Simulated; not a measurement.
What r²SCAN and CCSD(T) cost for CH4FNSi

CH4FNSi (SMILES [NH2+]=C[SiH]F) has 8 atoms, and is taken here with a charge of +1 and with spin multiplicity 2. A run at the CCSD(T)/def2-SVP level (80 basis functions) took 4.2 s, on 2 threads of an Intel Xeon 6975P-C (Granite Rapids). Every run below took under ten seconds.

Neighbour distances include: Si–F 1.60 Å, Si–C 1.80 Å, C–N 1.31 Å, Si–H 1.47 Å. Single points, run with an electronic-structure code. Settings: unrestricted. Hardware for each run: 2 threads of an Intel Xeon 6975P-C (Granite Rapids).

Method   Basis                       Energy (hartree)  Correlation energy (hartree)  Wall time  Notes
MP2      def2-TZVPP (191 functions)  −483.58092        −0.70160                      2.3 s      8 frozen orbitals
CCSD(T)  def2-SVP (80 functions)     −483.13635        −0.60548                      4.2 s      8 frozen orbitals

No ratio is drawn from the two times, since the runs differ in settings.

Another geometry was used too. Neighbour distances include: Si–F 1.59 Å, Si–C 1.82 Å, C–N 1.33 Å, Si–H 1.43 Å. Single point, run with an electronic-structure code. Settings: def2-SVP (80 functions); unrestricted; no search from other starts. r²SCAN-D4 took 1.1 s on 2 threads of an Intel Xeon 6975P-C (Granite Rapids). Result: energy −483.96728 hartree.

The CCSD(T)/def2-SVP run was launched with:
    dft run input.yaml --threads 2 --pin off --max-ram 4350MiB --events-out events.jsonl --progress --plain --runs-dir runs

Times are wall-clock times, each measured once on a shared host, where other jobs can slow it. The times of the program are those of a development build of December 2026. Unless noted, its times include a search for a lower state from other starts. The results hold for the settings shown, and need not be converged.
